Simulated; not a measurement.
# What PBE and CCSD(T) cost for C2H6BrNSi

C2H6BrNSi (SMILES C=C(Br)N[SiH3]) has 11 atoms, and is taken here as neutral and with spin multiplicity 1. A run at the CCSD(T)/def2-TZVPP level (267 basis functions) needed 5.9 min, on 4 threads of an Arm Neoverse V1. Every run below took under ten minutes.

Neighbour distances include: C–Br 1.90 Å, Si–N 1.74 Å, C–N 1.37 Å, C–C 1.33 Å. Single points, run with an electronic-structure code. Each one ran with 4 threads of an Arm Neoverse V1.

| Method | Basis | Energy (hartree) | Correlation energy (hartree) | HOMO–LUMO gap (eV) | Dipole (D) | Wall time | Notes |
| --- | --- | --- | --- | --- | --- | --- | --- |
| PBE-D4 | def2-TZVPP (267 functions) | −2997.57605 | – | 4.25 | 1.47 | 3.4 s | also forces |
| r²SCAN-D4 | def2-TZVPP (267 functions) | −2998.16057 | – | 4.71 | 1.55 | 7.0 s | also forces |
| PBE0-D4 | def2-TZVPP (267 functions) | −2997.70483 | – | 6.39 | – | 4.9 s |  |
| ωB97M-V | def2-TZVPP (267 functions) | −2998.05135 | – | 10.51 | 1.42 | 18 s | also forces |
| ωB97X-V | def2-TZVPP (267 functions) | −2997.95671 | – | 10.89 | – | 12 s |  |
| B2PLYP | def2-TZVPP (267 functions) | −2997.65870 | – | – | – | 8.5 s | 17 frozen orbitals |
| MP2 | def2-QZVPP (510 functions) | −2996.44922 | −1.29999 | – | – | 38 s | 17 frozen orbitals |
| CCSD(T) | def2-TZVPP (267 functions) | −2996.10153 | −1.01710 | – | – | 5.9 min | 17 frozen orbitals |

With matching settings and hardware, r²SCAN-D4/def2-TZVPP took about 2.1 times as long as PBE-D4/def2-TZVPP, and ωB97M-V/def2-TZVPP about 5.2 times. No ratio to PBE-D4/def2-TZVPP is drawn for the other higher levels, since the runs differ in settings.

The CCSD(T)/def2-TZVPP run was launched with `dft run in.yaml --threads 4 --pin off --events-out ev --progress --plain --max-ram 10444MiB`.

Each time is the wall time of a single run on a shared host, where other jobs can slow it. The times of the program are those of a development build of December 2026. Unless noted, its times include a search for a lower state from other starts. The results hold for the settings shown, and need not be converged.
